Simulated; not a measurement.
# C2H4FNOSi at 8 levels of theory: results, times and hardware

C2H4FNOSi (SMILES FC1N=C[SiH2]O1) has 10 atoms, and is taken here as neutral and with spin multiplicity 1. A run at the CCSD(T)/def2-TZVPP level (253 basis functions) finished in 1.8 min, on 4 threads of an Intel Xeon Platinum 8488C (Sapphire Rapids).

Neighbour distances include: Si–O 1.66 Å, Si–C 1.88 Å, C–F 1.36 Å, C–O 1.39 Å. Single points, computed with an electronic-structure code. Each run used 4 threads of an Intel Xeon Platinum 8488C (Sapphire Rapids).

| Method | Basis | Energy (hartree) | Correlation energy (hartree) | HOMO–LUMO gap (eV) | Dipole (D) | Wall time | Notes |
| --- | --- | --- | --- | --- | --- | --- | --- |
| PBE-D4 | def2-TZVPP (253 functions) | −597.60478 | – | 3.89 | 2.69 | 1.9 s | also forces |
| r²SCAN-D4 | def2-TZVPP (253 functions) | −597.90612 | – | 4.34 | 2.81 | 3.2 s | also forces |
| PBE0-D4 | def2-TZVPP (253 functions) | −597.63670 | – | 6.40 | – | 2.3 s |  |
| ωB97M-V | def2-TZVPP (253 functions) | −597.97308 | – | 10.96 | 2.99 | 7.5 s | also forces |
| ωB97X-V | def2-TZVPP (253 functions) | −597.94042 | – | 11.15 | – | 5.5 s |  |
| B2PLYP | def2-TZVPP (253 functions) | −597.75323 | – | – | – | 4.3 s | 10 frozen orbitals |
| MP2 | def2-QZVPP (475 functions) | −597.12196 | −1.19048 | – | – | 19 s | 10 frozen orbitals |
| CCSD(T) | def2-TZVPP (253 functions) | −597.08690 | −1.17833 | – | – | 1.8 min | 10 frozen orbitals |

On like hardware and at like settings, r²SCAN-D4/def2-TZVPP took about 1.7 times as long as PBE-D4/def2-TZVPP, and ωB97M-V/def2-TZVPP about 4.0 times. No ratio to PBE-D4/def2-TZVPP is drawn for the other higher levels, since the runs differ in settings.

The CCSD(T)/def2-TZVPP run was launched with `dft run in.yaml --threads 4 --pin off --events-out ev --progress --plain --max-ram 10444MiB`.

Each time is the wall time of a single run on a shared host, where other jobs can slow it. The times of the program are those of a development build of December 2026. Unless noted, its times include a search for a lower state from other starts. Results belong to these settings; their convergence is not shown here.
